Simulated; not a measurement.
Timings for CaGa15N16: r²SCAN and HSE06

The system is a supercell of composition CaGa15N16 with a charge of −1 per cell. A run at the HSE06 level (32 atoms, 1×1×1 shifted k mesh) finished in 16 s, on one NVIDIA H100 GPU and 4 threads of an AMD EPYC 7R13 (Zen 3). Every run below took under a minute.

Cell: 32 atoms, edges of 6.365, 6.365 and 10.371 Å, angles of 90°, 90° and 120°, 11.37 Å³ per atom. Single points with forces, populations and analysis of states, computed with an electronic-structure code. Settings: a 1×1×1 shifted k mesh; no spin polarisation; symmetry off.

Method  Basis        Gap (eV)  Largest force (eV/Å)  Wall time  Hardware
r²SCAN  PAW, 500 eV  4.32      0.139                 14 s       4 threads, AMD EPYC 7R13 (Zen 3)
HSE06   PAW, 420 eV  5.42      0.089                 16 s       1 × NVIDIA H100 + 4 threads, AMD EPYC 7R13 (Zen 3)

No ratio is drawn from the two times, since the runs differ in hardware and settings. At one k point in this cell, the results of HSE06 may be off.

The HSE06 run was launched with:
    dft run in.yaml --threads 4 --pin off --max-ram 58900MiB --runs-dir r --events-out ev --progress --plain --backend cuda --devices 0, --max-vram 37GiB

Times are wall-clock times, each measured once on a shared host, where other jobs can slow it. Other jobs may have used the GPU too. The program was a development build of December 2026, and later builds may differ in speed. Gaps lie between the cell's highest filled and lowest empty level on the k mesh. The 1×1×1 mesh is coarse, and a denser one would cost more. The results hold for the settings shown, and need not be converged.
